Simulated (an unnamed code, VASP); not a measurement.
# In3Al5As8 at 2 levels of theory: results, times and hardware

The system is a periodic cell of composition In3Al5As8. A run at the HSE06 level (64 atoms, 1×1×1 shifted k mesh) took 19 min in VASP, with 4 MPI ranks on an Intel Xeon Platinum 8259CL (Cascade Lake).

Cell: 64 atoms, space group P1, edges of 11.645 Å, angles of 90°, 24.67 Å³ per atom. Single points with forces and stress, computed with VASP 6.6.1. Settings: a 1×1×1 shifted k mesh; no spin polarisation; symmetry off.
- PBEsol (plane waves to 520 eV with PAW (Al, As, In_d)): 1.8 h with 1 MPI rank on a virtual AMD Turin; gap 1.72 eV, pressure 0.2 GPa, largest force 0.079 eV/Å
- HSE06 (plane waves to 400 eV with PAW (Al, As, In_d); PRECFOCK = Fast; also fields on a grid): 19 min with 4 MPI ranks on an Intel Xeon Platinum 8259CL (Cascade Lake); gap 2.56 eV, pressure 0.2 GPa, largest force 0.051 eV/Å

No ratio is drawn from the two times, since the runs differ in hardware and settings. The time of HSE06 includes a first step with PBE, which took 2.7 min. A busy host probably lengthened the run of PBEsol.

The cell is the same as above. Single point with forces, populations and analysis of states, run with the unnamed code. Settings: plane waves to 420 eV with PAW; a 1×1×1 shifted k mesh; no spin polarisation; symmetry off. HSE06 result: gap 2.56 eV, largest force 0.044 eV/Å.

Each step of the HSE06 (VASP) run was launched with `mpirun -np 4 vasp_std > vasp.out`.

Each time is the wall time of a single run on a shared host, where other jobs can slow it. Gaps are read on the k mesh, which can miss the band edges. The results hold for the settings shown, and need not be converged.
